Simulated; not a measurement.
# Timings for GeSi2H7F: r²SCAN and PBE0

GeSi2H7F (SMILES F[SiH2][GeH2][SiH3]) has 11 atoms, and is taken here as neutral and with spin multiplicity 3, which need not be its ground state. A run at the PBE0/def2-TZVPD level (243 basis functions) finished in 17 s, on 2 threads of an Intel Xeon 6975P-C (Granite Rapids). Every run below took under a minute.

Neighbour distances: Ge–Si 2.40 Å, Si–F 1.62 Å, Ge–H 1.55 Å, Si–H 1.49 Å. Single point, computed with an electronic-structure code. Settings: def2-TZVPD (243 functions); unrestricted. PBE0 took 17 s on 2 threads of an Intel Xeon 6975P-C (Granite Rapids). Result: energy −2759.35815 hartree.

Another geometry was used too. Neighbour distances: Ge–Si 2.33 to 2.35 Å, Si–F 1.62 Å, Ge–H 1.52 Å, Si–H 1.46 to 1.47 Å. Single point, run with an electronic-structure code. Settings: def2-SVP (117 functions); unrestricted; no search from other starts. r²SCAN-D4 took 19 s on 2 threads of an AMD EPYC (Zen 3). Result: energy −2759.25492 hartree.

The PBE0/def2-TZVPD run was launched with `dft run input.yaml --threads 2 --pin off --max-ram 4350MiB --events-out events.jsonl --progress --plain --runs-dir runs`.

Times are wall-clock times, each measured once on a shared host, where other jobs can slow it. The times of the program are those of a development build of December 2026. Unless noted, its times include a search for a lower state from other starts. The results hold for the settings shown, and need not be converged.
